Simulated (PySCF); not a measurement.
# C10H9BrO at 2 levels of theory: results, times and hardware

C10H9BrO (SMILES CC(=O)c1cc(Br)cc2c1CC2) has 21 atoms, and is taken here as neutral and with spin multiplicity 1. A run at the PBE0/def2-SVP level (231 basis functions) finished in 15 s in PySCF, on 1 thread of an AMD EPYC 9B45 (Zen 5). Every run below took under a minute.

Neighbour distances: C–Br 1.91 Å, C–O 1.21 Å, C–C 1.37 to 1.56 Å, C–H 1.08 to 1.09 Å. NMR calculation, computed with PySCF 2.14.0 (with in-house routines). Settings: 6-31G* (204 functions); density fitting. ωB97X-D took 38 s on 1 thread of an AMD EPYC 9B45 (Zen 5). Result: mean C shielding 89.6 ppm, mean H shielding 28.61 ppm, HOMO–LUMO gap 8.72 eV.

The geometry is the same as above. Single point, run with PySCF 2.14.0 (with in-house routines). Settings: def2-SVP (231 functions); density fitting. PBE0 took 15 s on 1 thread of an AMD EPYC 9B45 (Zen 5). Result: energy −3034.35623 hartree, HOMO–LUMO gap 5.19 eV, dipole 0.93 D.

Each time is the wall time of a single run on a host shared with other jobs, which makes it rough. The results hold for the settings shown, and need not be converged.
